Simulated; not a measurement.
# How long does RPA@PBE take for Nb6?

Nb6 has 6 atoms, and is taken here with a charge of −1 and with spin multiplicity 2. A run at the RPA@PBE/def2-TZVPD level (240 basis functions) needed 39 s, on 4 threads of an Arm Neoverse V1, building on an earlier run. Every run below took under five minutes.

Neighbour distances: Nb–Nb 2.31 to 4.06 Å. Single points, computed with an electronic-structure code. Settings: unrestricted; no search from other starts. Each run used 4 threads of an Arm Neoverse V1.

| Method | Basis | Energy (hartree) | Correlation energy (hartree) | Wall time | Notes |
| --- | --- | --- | --- | --- | --- |
| PBE-D4 | def2-TZVPD (240 functions) | −342.04146 | – | 47 s | core potential; started from an earlier run; also forces |
| r²SCAN-D4 | def2-TZVPD (240 functions) | −341.99411 | – | 2.1 min | core potential; started from an earlier run |
| HF | STO-3G (162 functions) | −22295.73203 | – | 2.3 min |  |
| B3LYP-D4 | def2-TZVPD (240 functions) | −341.88555 | – | 1.8 min | core potential; started from an earlier run |
| BHLYP-D4 | def2-TZVPD (240 functions) | −340.98496 | – | 3.2 min | core potential; started from an earlier run |
| PBE0-D4 | def2-TZVPD (240 functions) | −341.71375 | – | 2.7 min | core potential; started from an earlier run |
| B2PLYP | def2-TZVPD (240 functions) | −341.31099 | – | 79 s | no frozen orbitals; core potential; started from an earlier run |
| MP2 | def2-TZVPD (240 functions) | −340.20383 | −2.32808 | 44 s | no frozen orbitals; core potential; started from an earlier run |
| RPA@PBE | def2-TZVPD (240 functions) | −341.12568 | −3.55639 | 39 s | no frozen orbitals; core potential; started from an earlier run |

No ratio to PBE-D4/def2-TZVPD is drawn for the higher levels, since the runs differ in settings. The highest filled level lies above zero in at least one run, where the extra charge is then held only by the finite basis. ⟨S²⟩ of the unrestricted determinant reaches 8.41, against 0.75 for a pure spin state.

The RPA@PBE/def2-TZVPD run was launched with `dft run in.yaml --threads 4 --pin off --events-out ev --progress --plain --max-ram 4787MiB`.

Times are wall-clock times, each measured once on a shared host, where other jobs can slow it. The times of the program are those of a development build of December 2026. Results belong to these settings; their convergence is not shown here.
